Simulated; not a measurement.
# C6H11Cl: results and run times by method

C6H11Cl (SMILES CC1(Cl)CCCC1) has 18 atoms, and is taken here as neutral and with spin multiplicity 3, which need not be its ground state. A run at the PBE0/def2-SVPD level (235 basis functions) needed 37 s, on 4 threads of an Arm Neoverse V1.

Neighbour distances: C–Cl 1.86 Å, C–C 1.52 to 1.56 Å, C–H 1.10 Å. Single point, computed with an electronic-structure code. Settings: def2-SVPD (235 functions); unrestricted. PBE0 took 37 s on 4 threads of an Arm Neoverse V1. Result: energy −694.51786 hartree.

Another geometry was used too. Neighbour distances: C–Cl 1.81 Å, C–C 1.52 to 1.54 Å, C–H 1.09 Å. Single point, computed with an electronic-structure code. Settings: def2-SVP (157 functions); unrestricted; no search from other starts. r²SCAN-D4 took 17 s on 2 threads of an Intel Xeon at 2.5 GHz (Skylake/Cascade Lake). Result: energy −694.73578 hartree.

The PBE0/def2-SVPD run was launched with `dft run input.yaml --threads 4 --pin off --max-ram 7830MiB --events-out events.jsonl --progress --plain --runs-dir runs`.

Each time is the wall time of a single run on a shared host, where other jobs can slow it. The times of the program are those of a development build of December 2026. Unless noted, its times include a search for a lower state from other starts. The results hold for the settings shown, and need not be converged.
